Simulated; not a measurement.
# How long does r²SCAN take for ScCl3?

The system is a crystal of composition ScCl3. A relaxation of cell and atoms at the r²SCAN level (4 atoms, 6×6×6 k mesh) finished in 13 s, on 1 thread of an Intel Xeon 6975P-C (Granite Rapids). Every run below took under a minute.

Starting cell: 4 atoms, space group Pm-3m, edges of 4.990 Å, angles of 90°, 31.07 Å³ per atom. Relaxation of cell and atoms, run with an electronic-structure code. Settings: plane waves to 500 eV with PAW; a 6×6×6 k mesh; no spin polarisation. r²SCAN took 13 s on 1 thread of an Intel Xeon 6975P-C (Granite Rapids). Result: relaxed volume 30.55 Å³/atom, gap 3.06 eV.

Starting cell: 4 atoms, space group Pm-3m, edges of 4.319 Å, angles of 90°, 20.14 Å³ per atom. Relaxation of cell and atoms, computed with an electronic-structure code. Settings: plane waves to 420 eV with PAW; a 12×12×12 k mesh; no spin polarisation. PBE took 36 s on 1 thread of an Arm Neoverse V1. Result: relaxed volume 20.02 Å³/atom, no gap.

The r²SCAN run was launched with `dft run input.yaml --threads 1 --pin off --max-ram 2560MiB --backend cpu --events-out ev --progress --plain --runs-dir out`.

Each time is the wall time of a single run on a host shared with other jobs, which makes it rough. The times of the program are those of a development build of December 2026. Gaps are read on the k mesh, which can miss the band edges. Results belong to these settings; their convergence is not shown here.
